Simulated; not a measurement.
# What HF and r²SCAN cost for SnAsH3Te

SnAsH3Te (SMILES [SnH-2][As]=[TeH2+2]) has 6 atoms, and is taken here as neutral and with spin multiplicity 1. A run at the r²SCAN-D4/def2-SVP level (99 basis functions) took 1.2 s, on 1 thread of an AMD EPYC 9R45 (Zen 5).

Neighbour distances: As–Te 2.48 Å, Sn–As 2.54 Å, Te–H 1.66 to 1.68 Å, Sn–H 1.89 Å. Single points, run with an electronic-structure code. Each one ran with 1 thread of an AMD EPYC 9R45 (Zen 5).
- r²SCAN-D4 (def2-SVP, 99 functions; no search from other starts; core potential): 1.2 s; energy −2719.86325 hartree
- HF (STO-3G, 75 functions): 0.72 s; energy −14721.32294 hartree

No ratio is drawn from the two times, since the runs differ in settings.

The r²SCAN-D4/def2-SVP run was launched with `dft run input.yaml --threads 1 --pin off --max-ram 2610MiB --events-out events.jsonl --progress --plain --runs-dir runs`.

Times are wall-clock times, each measured once on a host shared with other jobs, which makes it rough. The program was a development build of December 2026, and later builds may differ in speed. Unless noted, its times include a search for a lower state from other starts. The results hold for the settings shown, and need not be converged.
